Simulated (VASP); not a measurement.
What PBE and HSE06 cost for ScCl

The system is a crystal of composition ScCl. A run at the HSE06 level (2 atoms, 4×4×3 k mesh) took 4.1 min in VASP, with 1 MPI rank on an AMD EPYC (Zen 5). Every run below took under five minutes.

Cell: 2 atoms, space group P4/mmm, edges of 3.273, 3.273 and 4.735 Å, angles of 90°, 25.36 Å³ per atom. Single points with forces and stress, computed with VASP 6.6.1. Settings: no spin polarisation.

Method  Basis                    k mesh  Gap (eV)  Pressure (GPa)  Wall time  Hardware
PBE     PAW (Cl, Sc_sv), 500 eV  8×8×6   none      −5.9            33 s       1 MPI rank, AMD EPYC (Zen 3)
HSE06   PAW (Cl, Sc_sv), 400 eV  4×4×3   none      −5.1            4.1 min    1 MPI rank, AMD EPYC (Zen 5)

No ratio is drawn from the two times, since the runs differ in hardware and settings. The time of HSE06 includes a first step with PBE, which took 5.4 s.

Each step of the HSE06 run was launched with:
    mpirun -np 1 vasp_std > vasp.out

Times are wall-clock times, each measured once on a host shared with other jobs, which makes it rough. The 4×4×3 mesh is coarse, and a denser one would cost more. The results hold for the settings shown, and need not be converged.
